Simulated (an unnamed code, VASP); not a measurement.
# The cost of calculations on CdBr2

The system is a crystal of composition CdBr2. A run at the HSE06 level (6 atoms, 6×6×2 k mesh) took 4.1 min in the unnamed code, on 1 thread of an Arm Neoverse V1.

Cell: 6 atoms, space group P6_3mc, edges of 4.065, 4.065 and 14.494 Å, angles of 90°, 90° and 120°, 34.57 Å³ per atom. Single points, run with the unnamed code. Settings: a 6×6×2 k mesh; no spin polarisation. Hardware for each run: 1 thread of an Arm Neoverse V1.

| Method | Basis | Gap (eV) | Pressure (GPa) | Largest force (eV/Å) | Wall time | Notes |
| --- | --- | --- | --- | --- | --- | --- |
| PBE | PAW, 420 eV | 2.96 | – | – | 29 s | started from an earlier run; also analysis of states |
| r²SCAN | PAW, 500 eV | 3.57 | −1.1 | 0.136 | 20 s | also forces and stress |
| HSE06 | PAW, 420 eV | 4.14 | −0.9 | 0.177 | 4.1 min | also forces, stress, DOS, populations and fields on a grid |

No ratio to PBE is drawn for r²SCAN or HSE06, since the runs differ in settings. From PBE to HSE06 the gap goes from 2.96 to 4.14 eV.

Starting cell: 6 atoms, space group P6_3mc, edges of 3.985, 3.985 and 12.561 Å, angles of 90°, 90° and 120°, 28.79 Å³ per atom. Relaxations of cell and atoms, run with VASP 6.6.1. Settings: no spin polarisation.

| Method | Basis | k mesh | Relaxed volume (Å³/atom) | Gap (eV) | Hardware |
| --- | --- | --- | --- | --- | --- |
| PBEsol-D3(BJ) | PAW (Br, Cd), 500 eV | 9×9×2 | 26.93 | 2.73 | 1 MPI rank, Intel Xeon |
| r²SCAN | PAW (Br, Cd), 550 eV | 7×7×2 | 30.55 | 3.49 | 1 MPI rank, Intel Xeon (Emerald Rapids) |

The HSE06 run was launched with `dft run input.yaml --threads 1 --pin off --max-ram 2560MiB --backend cpu --events-out ev --progress --plain --runs-dir out`.

Times are wall-clock times, each measured once on a shared host, where other jobs can slow it. The unnamed code was a development build of December 2026, and later builds may differ in speed. Gaps are read on the k mesh, which can miss the band edges. The results hold for the settings shown, and need not be converged.
